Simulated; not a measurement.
# AlB2H5S at 6 levels of theory: results, times and hardware

AlB2H5S has 9 atoms, and is taken here as neutral and with spin multiplicity 1. A run at the CCSD(T)/def2-TZVPP level (216 basis functions) finished in 84 s, on 2 threads of an Arm Neoverse V1. Every run below took under five minutes.

Neighbour distances include: Al–S 2.18 Å, Al–B 2.04 Å, B–B 1.62 Å, S–H 1.35 Å. Single points, run with an electronic-structure code. Settings: def2-TZVPP (216 functions). Each run used 2 threads of an Arm Neoverse V1.

| Method | Energy (hartree) | Correlation energy (hartree) | HOMO–LUMO gap (eV) | Wall time | Notes |
| --- | --- | --- | --- | --- | --- |
| PBE-D4 | −692.97463 | – | – | 3.1 s |  |
| r²SCAN-D4 | −693.28061 | – | – | 8.0 s |  |
| B3LYP-D4 | −693.42833 | – | – | 4.5 s |  |
| PBE0-D4 | −693.04437 | – | 5.08 | 6.5 s |  |
| ωB97M-V | −693.28581 | – | – | 14 s |  |
| CCSD(T) | −692.30981 | −0.56418 | – | 84 s | 12 frozen orbitals |

With matching settings and hardware, r²SCAN-D4 took about 2.6 times as long as PBE-D4, ωB97M-V about 4.5 times and CCSD(T) about 27 times.

The CCSD(T) run was launched with `dft run in.yaml --threads 2 --pin off --events-out ev --progress --plain --max-ram 4352MiB`.

Times are wall-clock times, each measured once on a shared host, where other jobs can slow it. The program was a development build of December 2026, and later builds may differ in speed. Unless noted, its times include a search for a lower state from other starts. The results hold for the settings shown, and need not be converged.
